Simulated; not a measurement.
# What PBEsol and HSE06 cost for Sr31CO32

The system is a supercell of composition Sr31CO32 with a charge of +2 per cell. A run at the HSE06 level (64 atoms, 1×1×1 shifted k mesh) needed 15 s, on one NVIDIA GB200 GPU and 8 threads of an Arm Neoverse V2.

Cell: 64 atoms, edges of 10.245 Å, angles of 90°, 16.80 Å³ per atom. Single point with forces, populations and analysis of states, computed with an electronic-structure code. Settings: plane waves to 420 eV with PAW; a 1×1×1 shifted k mesh; no spin polarisation; symmetry off. HSE06 took 15 s on one NVIDIA GB200 GPU and 8 threads of an Arm Neoverse V2. Result: gap 5.23 eV, largest force 0.748 eV/Å.

The forces show that the atoms are well away from equilibrium.

Starting cell: 64 atoms, edges of 10.245 Å, angles of 90°, 16.80 Å³ per atom. Its atoms' positions may differ from those above. Relaxation of the atoms, run with an electronic-structure code. Further output: populations. Settings: plane waves to 420 eV with PAW; a 1×1×1 shifted k mesh; no spin polarisation; symmetry off. PBEsol took 17 s on one NVIDIA GB200 GPU and 8 threads of an Arm Neoverse V2. Result: gap 3.70 eV.

The HSE06 run was launched with `dft run in.yaml --threads 8 --pin off --max-ram 118750MiB --runs-dir r --events-out ev --progress --plain --backend cuda --devices 0, --max-vram 170GiB`.

Each time is the wall time of a single run on a shared host, where other jobs can slow it. Other jobs may have used the GPU too. The program was a development build of December 2026, and later builds may differ in speed. Gaps lie between the cell's highest filled and lowest empty level on the k mesh. The results hold for the settings shown, and need not be converged.
